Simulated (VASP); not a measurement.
# Timings for FeCu: PBE, r²SCAN and more

The system is a crystal of composition FeCu. A relaxation of cell and atoms at the r²SCAN level (2 atoms, 8×8×5 k mesh) took 4.2 min in VASP, with 1 MPI rank on an Intel Xeon 6975P-C (Granite Rapids).

Starting cell: 2 atoms, space group Cmmm, edges of 2.454, 2.454 and 4.138 Å, angles of 90°, 90° and 108.2°, 11.83 Å³ per atom. Relaxations of cell and atoms, run with VASP 6.6.1. Settings: plane waves to 600 eV with PAW (Cu, Fe).

| Method | k mesh | Relaxed volume (Å³/atom) | Gap (eV) | Net moment (μB) | Wall time | Hardware | Notes |
| --- | --- | --- | --- | --- | --- | --- | --- |
| PBE | 18×18×10 | 11.25 | none | – | 20 min | 1 MPI rank, AMD EPYC (Zen 5) | no spin polarisation |
| rSCAN | 8×8×5 | 11.74 | none | 2.82 | 5.5 min | 1 MPI rank, Intel Xeon 6975P-C (Granite Rapids) | spin-polarised; also populations |
| r²SCAN | 8×8×5 | 11.80 | none | 2.83 | 4.2 min | 1 MPI rank, Intel Xeon 6975P-C (Granite Rapids) | spin-polarised; also populations |

No ratio to PBE is drawn for rSCAN or r²SCAN, since the runs differ in hardware and settings.

The r²SCAN run was launched with `mpirun -np 1 vasp_std > vasp.out`.

Times are wall-clock times, each measured once on a shared host, where other jobs can slow it. The results hold for the settings shown, and need not be converged.
